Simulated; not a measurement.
# The cost of calculations on C3H8O2

C3H8O2 (SMILES CC(O)CO) has 13 atoms, and is taken here as neutral and with spin multiplicity 3, which need not be its ground state. A run at the PBE0/def2-SVPD level (170 basis functions) needed 6.0 s, on 2 threads of an Intel Xeon 6975P-C (Granite Rapids).

Neighbour distances: C–O 1.41 to 1.42 Å, C–C 1.52 to 1.53 Å, O–H 0.97 Å, C–H 1.10 to 1.12 Å. Single point, computed with an electronic-structure code. Settings: def2-SVPD (170 functions); unrestricted. PBE0 took 6.0 s on 2 threads of an Intel Xeon 6975P-C (Granite Rapids). Result: energy −268.85126 hartree.

Another geometry was used too. Neighbour distances: C–O 1.41 Å, C–C 1.52 to 1.54 Å, O–H 0.96 to 0.97 Å, C–H 1.09 to 1.11 Å. Single point, run with an electronic-structure code. Settings: def2-SVP (110 functions); unrestricted; no search from other starts. r²SCAN-D4 took 2.0 s on 2 threads of an Intel Xeon 6975P-C (Granite Rapids). Result: energy −268.96448 hartree.

The PBE0/def2-SVPD run was launched with `dft run input.yaml --threads 2 --pin off --max-ram 5220MiB --events-out events.jsonl --progress --plain --runs-dir runs`.

Times are wall-clock times, each measured once on a shared host, where other jobs can slow it. The program was a development build of December 2026, and later builds may differ in speed. Unless noted, its times include a search for a lower state from other starts. The results hold for the settings shown, and need not be converged.
